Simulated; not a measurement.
How long does CCSD(T) take for Nb2O2?

Nb2O2 has 4 atoms, and is taken here with a charge of −1 and with spin multiplicity 4, which need not be its ground state. A run at the CCSD(T)/def2-SVPD level (114 basis functions) finished in 1.7 min, on 4 threads of an Arm Neoverse V2, building on an earlier run. Every run below took under five minutes.

Neighbour distances: Nb–Nb 2.60 Å, Nb–O 1.72 Å. Single points, computed with an electronic-structure code. Settings: unrestricted; no search from other starts. Each run used 4 threads of an Arm Neoverse V2.

Method     Basis                       Energy (hartree)  Correlation energy (hartree)  Wall time  Notes
PBE-D4     def2-TZVPD (160 functions)  −264.44115        –                             3.9 s      core potential; started from an earlier run
revPBE-D4  def2-TZVPD (160 functions)  −264.60739        –                             5.0 s      core potential; started from an earlier run
r²SCAN-D4  def2-TZVPD (160 functions)  −264.51083        –                             20 s       core potential; started from an earlier run
HF         STO-3G (64 functions)       −7579.51168       –                             2.9 s
BHLYP-D4   def2-TZVPD (160 functions)  −264.19298        –                             13 s       core potential; started from an earlier run
LC-ωPBE    def2-TZVPD (160 functions)  −264.38756        –                             12 s       core potential; started from an earlier run
PBE0-D4    def2-TZVPD (160 functions)  −264.32437        –                             10 s       core potential; started from an earlier run
B2PLYP     def2-TZVPD (160 functions)  −264.21542        –                             11 s       2 frozen orbitals; core potential; started from an earlier run
MP2        def2-TZVPD (160 functions)  −263.74487        −1.21519                      3.6 s      2 frozen orbitals; core potential; started from an earlier run
RPA@PBE    def2-TZVPD (160 functions)  −264.22398        −1.82376                      6.5 s      2 frozen orbitals; core potential; started from an earlier run
CCSD(T)    def2-SVPD (114 functions)   −263.37437        −1.05347                      1.7 min    2 frozen orbitals; core potential; started from an earlier run

No ratio to PBE-D4/def2-TZVPD is drawn for the higher levels, because of different settings or a start from an earlier run. The highest filled level lies above zero in at least one run, where the extra charge is then held only by the finite basis. ⟨S²⟩ of the unrestricted determinant reaches 5.08, against 3.75 for a pure spin state. The T1 diagnostic reaches 0.064, so coupled cluster is less dependable here than usual.

The CCSD(T)/def2-SVPD run was launched with:
    dft run in.yaml --threads 4 --pin off --events-out ev --progress --plain --max-ram 3916MiB

Times are wall-clock times, each measured once on a shared host, where other jobs can slow it. The times of the program are those of a development build of December 2026. The results hold for the settings shown, and need not be converged.
